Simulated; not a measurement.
# The cost of calculations on C10H23BO2

C10H23BO2 has 36 atoms, and is taken here with a charge of −1 and with spin multiplicity 2. A run at the PBE0-D4/def2-TZVP level (541 basis functions) finished in 2.2 min, on 4 threads of an Arm Neoverse N1.

Neighbour distances include: B–O 1.38 Å, C–C 1.53 to 1.54 Å, B–C 1.58 Å, O–H 0.97 Å. Single points, run with an electronic-structure code. Settings: unrestricted; no search from other starts. Each run used 4 threads of an Arm Neoverse N1.

| Method | Basis | Energy (hartree) | Wall time | Notes |
| --- | --- | --- | --- | --- |
| PBE-D4 | def2-TZVP (541 functions) | −569.77038 | 46 s | started from an earlier run |
| B3LYP5 | 6-31++G** (372 functions) | −570.01202 | 2.7 min | also forces |
| PBE0-D4 | def2-TZVP (541 functions) | −569.83573 | 2.2 min |  |

No ratio to PBE-D4/def2-TZVP is drawn for B3LYP5/6-31++G** or PBE0-D4/def2-TZVP, since the runs differ in settings. The highest filled level lies above zero in at least one run, where the extra charge is then held only by the finite basis.

The PBE0-D4/def2-TZVP run was launched with `dft run in.yaml --threads 4 --pin off --events-out ev --progress --plain --max-ram 9574MiB`.

Each time is the wall time of a single run on a shared host, where other jobs can slow it. The times of the program are those of a development build of December 2026. Results belong to these settings; their convergence is not shown here.
